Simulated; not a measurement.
Timings for C2FLiS: HF and r²SCAN

C2FLiS has 5 atoms, and is taken here as neutral and with spin multiplicity 1. A run at the r²SCAN-D4/def2-SVP level (69 basis functions) finished in 2.1 s, on 1 thread of an Arm Neoverse V1.

Neighbour distances include: C–S 1.70 Å, Li–S 2.59 Å, C–C 1.41 Å, Li–F 1.65 Å. Single points, run with an electronic-structure code. Hardware for each run: 1 thread of an Arm Neoverse V1.

Method     Basis                    Energy (hartree)  Wall time  Notes
r²SCAN-D4  def2-SVP (69 functions)  −581.23614        2.1 s      no search from other starts
HF         STO-3G (29 functions)    −573.09699        0.34 s

No ratio is drawn from the two times, since the runs differ in settings.

The r²SCAN-D4/def2-SVP run was launched with:
    dft run input.yaml --threads 1 --pin off --max-ram 2610MiB --events-out events.jsonl --progress --plain --runs-dir runs

Times are wall-clock times, each measured once on a shared host, where other jobs can slow it. The program was a development build of December 2026, and later builds may differ in speed. Unless noted, its times include a search for a lower state from other starts. The results hold for the settings shown, and need not be converged.
